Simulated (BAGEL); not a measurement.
The cost of calculations on CH5B2O

CH5B2O has 9 atoms, and is taken here with a charge of −1 and with spin multiplicity 1. A run at the B3LYP/6-311+G** level (118 basis functions) needed 19 s in BAGEL, on 1 thread of an Intel Xeon Platinum 8375C (Ice Lake). Every run below took under a minute.

Neighbour distances: B–O 1.26 to 1.32 Å, B–C 1.58 Å, C–H 1.09 Å, B–H 1.18 Å. Single points, run with BAGEL 1.2.2. Settings: 6-311+G** (118 functions); density fitting with qzvpp-jkfit. Hardware for each run: 1 thread of an Intel Xeon Platinum 8375C (Ice Lake).

Method  Energy (hartree)  HOMO–LUMO gap (eV)  Wall time
HF      −165.01268        4.37                2.0 s
B3LYP   −166.10263        1.77                19 s
PBE0    −165.87073        1.99                17 s

No ratio to HF is drawn for B3LYP or PBE0, because of a very short run. The highest filled level lies above zero in at least one run, where the extra charge is then held only by the finite basis.

The B3LYP run was launched with:
    BAGEL_NUM_THREADS=1 BAGEL calc.json > calc.out

Times are wall-clock times, each measured once on a host shared with other jobs, which makes it rough. Results belong to these settings; their convergence is not shown here.
